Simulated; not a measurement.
The cost of calculations on WPH8F

WPH8F has 11 atoms, and is taken here as neutral and with spin multiplicity 1. A geometry optimisation at the PBE0/def2-SVP level (104 basis functions) finished in 47 s, on 2 threads of an Arm Neoverse V2. Every run below took under a minute.

Neighbour distances at the start: W–F 1.85 Å, W–H 1.67 to 1.68 Å, P–H 1.42 to 1.43 Å. No bond of normal length joins WH5F and PH3, which come within 2.13 Å. Geometry optimisation, run with an electronic-structure code. Settings: def2-SVP (104 functions); core potential. PBE0 took 47 s on 2 threads of an Arm Neoverse V2. Result: energy −512.60438 hartree, dipole 0.50 D.

Neighbour distances at the start: W–F 1.88 Å, W–H 1.67 to 1.72 Å, P–H 1.44 Å. No bond of normal length joins WH5F and PH3, which come within 1.86 Å. Geometry optimisation, computed with an electronic-structure code. Settings: def2-SVP (104 functions); core potential. PBE took 34 s on 2 threads of an Intel Xeon 6975P-C (Granite Rapids). Result: energy −512.62867 hartree, dipole 0.41 D.

The PBE0 run was launched with:
    dft run input.yaml --threads 2 --pin off --max-ram 3072MiB --backend cpu --events-out ev --progress --plain --runs-dir out

Times are wall-clock times, each measured once on a host shared with other jobs, which makes it rough. The times of the program are those of a development build of December 2026. Unless noted, its times include a search for a lower state from other starts. The results hold for the settings shown, and need not be converged.
